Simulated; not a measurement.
# Os3Au: results and run times by method

The system is a crystal of composition Os3Au. A run at the r²SCAN level (4 atoms, 14×14×6 k mesh) finished in 36 s, on 1 thread of an Arm Neoverse V2.

Cell: 4 atoms, space group P4/mmm, edges of 2.761, 2.761 and 7.940 Å, angles of 90°, 15.14 Å³ per atom. Single points with forces and stress, computed with an electronic-structure code. Settings: a 14×14×6 k mesh; no spin polarisation. Each one ran with 1 thread of an Arm Neoverse V2.

| Method | Basis | Gap (eV) | Pressure (GPa) | Largest force (eV/Å) | Wall time | Notes |
| --- | --- | --- | --- | --- | --- | --- |
| PBE | PAW, 420 eV | none | 0.0 | 0.001 | 64 s | also bands on a path, DOS, Bader charges, populations and fields on a grid |
| r²SCAN | PAW, 500 eV | none | −6.5 | 0.138 | 36 s |  |

No cost ratio is given, since the runs differ in settings.

The r²SCAN run was launched with `dft run input.yaml --threads 1 --pin off --max-ram 2560MiB --backend cpu --events-out ev --progress --plain --runs-dir out`.

Each time is the wall time of a single run on a host shared with other jobs, which makes it rough. The times of the program are those of a development build of December 2026. The results hold for the settings shown, and need not be converged.
